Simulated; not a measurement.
The cost of calculations on C5H7BrO2

C5H7BrO2 (SMILES COC1C=C(Br)OC1) has 15 atoms, and is taken here as neutral and with spin multiplicity 1. A run at the r²SCAN-D4/def2-SVP level (165 basis functions) finished in 2.3 s, on 4 threads of an Arm Neoverse V1.

Neighbour distances: C–Br 1.87 Å, C–O 1.35 to 1.42 Å, C–C 1.33 to 1.54 Å, C–H 1.07 to 1.10 Å. Single points, run with an electronic-structure code. Each one ran with 4 threads of an Arm Neoverse V1.

Method     Basis                     Energy (hartree)  Wall time  Notes
r²SCAN-D4  def2-SVP (165 functions)  −2918.52898       2.3 s      no search from other starts
HF         STO-3G (60 functions)     −2883.44236       0.30 s

No cost ratio is given, since the runs differ in settings.

The r²SCAN-D4/def2-SVP run was launched with:
    dft run input.yaml --threads 4 --pin off --max-ram 7830MiB --events-out events.jsonl --progress --plain --runs-dir runs

Times are wall-clock times, each measured once on a host shared with other jobs, which makes it rough. The times of the program are those of a development build of December 2026. Unless noted, its times include a search for a lower state from other starts. Results belong to these settings; their convergence is not shown here.
